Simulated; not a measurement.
CHSeSi: results and run times by method

CHSeSi has 4 atoms, and is taken here with a charge of +1 and with spin multiplicity 1. A run at the CCSD(T)/def2-TZVPP level (135 basis functions) needed 18 s, on 2 threads of an Arm Neoverse V1. Every run below took under a minute.

Neighbour distances: C–Se 1.71 Å, Si–C 1.75 Å, Se–H 1.50 Å. Single points, run with an electronic-structure code. Settings: def2-TZVPP (135 functions). Each run used 2 threads of an Arm Neoverse V1.

Method     Energy (hartree)  Correlation energy (hartree)  HOMO–LUMO gap (eV)  Wall time  Notes
PBE-D4     −2728.80953       –                             –                   1.5 s
r²SCAN-D4  −2729.29007       –                             –                   3.6 s
B3LYP-D4   −2729.41956       –                             –                   1.9 s
PBE0-D4    −2728.90145       –                             2.58                1.9 s
ωB97M-V    −2729.19334       –                             –                   6.5 s
CCSD(T)    −2727.39397       −0.54291                      –                   18 s       15 frozen orbitals

With matching settings and hardware, r²SCAN-D4 took about 2.4 times as long as PBE-D4, ωB97M-V about 4.3 times and CCSD(T) about 12 times.

The CCSD(T) run was launched with:
    dft run in.yaml --threads 2 --pin off --events-out ev --progress --plain --max-ram 4352MiB

Times are wall-clock times, each measured once on a shared host, where other jobs can slow it. The times of the program are those of a development build of December 2026. Unless noted, its times include a search for a lower state from other starts. Results belong to these settings; their convergence is not shown here.
